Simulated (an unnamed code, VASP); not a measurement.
# What PBE and r²SCAN cost for CuB

The system is a crystal of composition CuB. A run at the r²SCAN level (2 atoms, 14×14×14 k mesh) took 40 s in the unnamed code, on 1 thread of an Intel Xeon at 2.5 GHz (Skylake/Cascade Lake).

Cell: 2 atoms, space group Pm-3m, edges of 2.590 Å, angles of 90°, 8.69 Å³ per atom. Single points with forces, stress and bands on a path, run with the unnamed code. Settings: a 14×14×14 k mesh; no spin polarisation. Hardware for each run: 1 thread of an Intel Xeon at 2.5 GHz (Skylake/Cascade Lake).

| Method | Basis | Gap (eV) | Pressure (GPa) | Wall time | Notes |
| --- | --- | --- | --- | --- | --- |
| LDA | all-electron LAPW | none | −9.2 | 36 s |  |
| PBE | all-electron LAPW | none | 4.6 | 38 s |  |
| r²SCAN | PAW with unfrozen cores, 300 eV | none | −0.4 | 40 s | also field gradients |

No ratio to PBE is drawn for r²SCAN, since the runs differ in settings.

Starting cell: 2 atoms, space group Pm-3m, edges of 2.704 Å, angles of 90°, 9.89 Å³ per atom. Relaxation of cell and atoms, run with VASP 6.6.1. Settings: plane waves to 660 eV with PAW (B, Cu); a 6×6×6 k mesh; no spin polarisation; r²SCAN. Result: relaxed volume 8.69 Å³/atom, no gap.

The r²SCAN (unnamed code) run was launched with `dft run input.yaml --threads 1 --pin off --max-ram 2048MiB --backend cpu --events-out ev --progress --plain --runs-dir out`.

Each time is the wall time of a single run on a host shared with other jobs, which makes it rough. The times of the unnamed code are those of a development build of December 2026. Results belong to these settings; their convergence is not shown here.
